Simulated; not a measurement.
# The cost of calculations on B12As11Br

The system is a supercell of composition B12As11Br with a charge of +2 per cell. A run at the HSE06 level (24 atoms, 1×1×1 shifted k mesh) took 7.4 s, on one NVIDIA H100 GPU and 4 threads of an AMD EPYC 7R13 (Zen 3).

Cell: 24 atoms, edges of 6.743, 6.743 and 10.114 Å, angles of 60°, 13.55 Å³ per atom. Single points with forces, populations and analysis of states, computed with an electronic-structure code. Settings: a 1×1×1 shifted k mesh; no spin polarisation; symmetry off.
- r²SCAN (plane waves to 500 eV with PAW): 10 s on 4 threads of an AMD EPYC 7R13 (Zen 3); gap 1.44 eV, largest force 0.221 eV/Å
- HSE06 (plane waves to 420 eV with PAW): 7.4 s on one NVIDIA H100 GPU and 4 threads of an AMD EPYC 7R13 (Zen 3); largest force 0.151 eV/Å

No ratio is drawn from the two times, since the runs differ in hardware and settings. At one k point in this cell, the results of HSE06 may be off.

The HSE06 run was launched with `dft run in.yaml --threads 4 --pin off --max-ram 42750MiB --runs-dir r --events-out ev --progress --plain --backend cuda --devices 0, --max-vram 37GiB`.

Times are wall-clock times, each measured once on a host shared with other jobs, which makes it rough. Other jobs may have used the GPU too. The times of the program are those of a development build of December 2026. Gaps lie between the cell's highest filled and lowest empty level on the k mesh. The 1×1×1 mesh is coarse, and a denser one would cost more. The results hold for the settings shown, and need not be converged.
